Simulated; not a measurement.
# Hf2S: results and run times by method

The system is a crystal of composition Hf2S. A run at the HSE06 level (6 atoms, 9×9×2 k mesh) needed 9.6 min, on 2 threads of an Arm Neoverse N1. Every run below took under ten minutes.

Cell: 6 atoms, space group P6_3/mmc, edges of 3.374, 3.374 and 11.717 Å, angles of 90°, 90° and 120°, 19.26 Å³ per atom. Single points with forces and stress, computed with an electronic-structure code. Settings: no spin polarisation.

| Method | Basis | k mesh | Gap (eV) | Pressure (GPa) | Largest force (eV/Å) | Wall time | Hardware | Notes |
| --- | --- | --- | --- | --- | --- | --- | --- | --- |
| LDA | PAW, 420 eV | 12×12×4 | none | −6.3 | 0.170 | 11 s | 1 thread, Intel Xeon 6975P-C (Granite Rapids) |  |
| PBE | PAW, 420 eV | 12×12×4 | none | 2.2 | 0.086 | 11 s | 1 thread, Intel Xeon 6975P-C (Granite Rapids) |  |
| r²SCAN | PAW, 500 eV | 12×12×4 | none | 0.9 | 0.015 | 20 s | 1 thread, AMD EPYC 9R45 (Zen 5) | also fields on a grid |
| HSE06 | PAW, 500 eV | 9×9×2 | none | 0.9 | 0.148 | 9.6 min | 2 threads, Arm Neoverse N1 | also Bader charges and fields on a grid |

No ratio to PBE is drawn for r²SCAN or HSE06, since the runs differ in hardware and settings.

The starting cell is the same as above. Relaxations of the atoms, computed with an electronic-structure code. Settings: a 12×12×4 k mesh; no spin polarisation.

| Method | Basis | Gap (eV) | Wall time | Hardware |
| --- | --- | --- | --- | --- |
| PBE | PAW, 420 eV | none | 60 s | 1 thread, Intel Xeon Platinum 8259CL (Cascade Lake) |
| r²SCAN | PAW, 500 eV | none | 5.8 min | 1 thread, Arm Neoverse V1 |

No ratio is drawn from the two times, since the runs differ in hardware and settings.

The HSE06 run was launched with `dft run input.yaml --threads 2 --pin off --max-ram 4096MiB --backend cpu --events-out ev --progress --plain --runs-dir out`.

Each time is the wall time of a single run on a shared host, where other jobs can slow it. The program was a development build of December 2026, and later builds may differ in speed. The results hold for the settings shown, and need not be converged.
